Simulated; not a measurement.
# In31HO48: results and run times by method

The system is a supercell of composition In31HO48. A run at the r²SCAN level (80 atoms, 1×1×1 k mesh) needed 36 s, on 8 threads of an Arm Neoverse V1.

Cell: 80 atoms, edges of 10.289 Å, angles of 90°, 13.61 Å³ per atom. Single points with forces, run with an electronic-structure code. Settings: a 1×1×1 k mesh; no spin polarisation. Hardware for each run: 8 threads of an Arm Neoverse V1.

| Method | Basis | Gap (eV) | Largest force (eV/Å) | Wall time | Notes |
| --- | --- | --- | --- | --- | --- |
| PBE | PAW (an earlier set), 420 eV | 0.01 | 0.013 | 4.8 s | started from an earlier run |
| r²SCAN | PAW (an earlier set), 500 eV | 0.01 | 0.410 | 36 s |  |

No ratio is drawn from the two times, since the runs differ in settings.

The r²SCAN run was launched with `dft run input.yaml --threads 8 --pin off --max-ram 19783MiB --backend cpu --events-out ev --progress --plain --runs-dir out`.

Each time is the wall time of a single run on a host shared with other jobs, which makes it rough. The program was a development build of December 2026, and later builds may differ in speed. Gaps lie between the cell's highest filled and lowest empty level on the k mesh. Results belong to these settings; their convergence is not shown here.
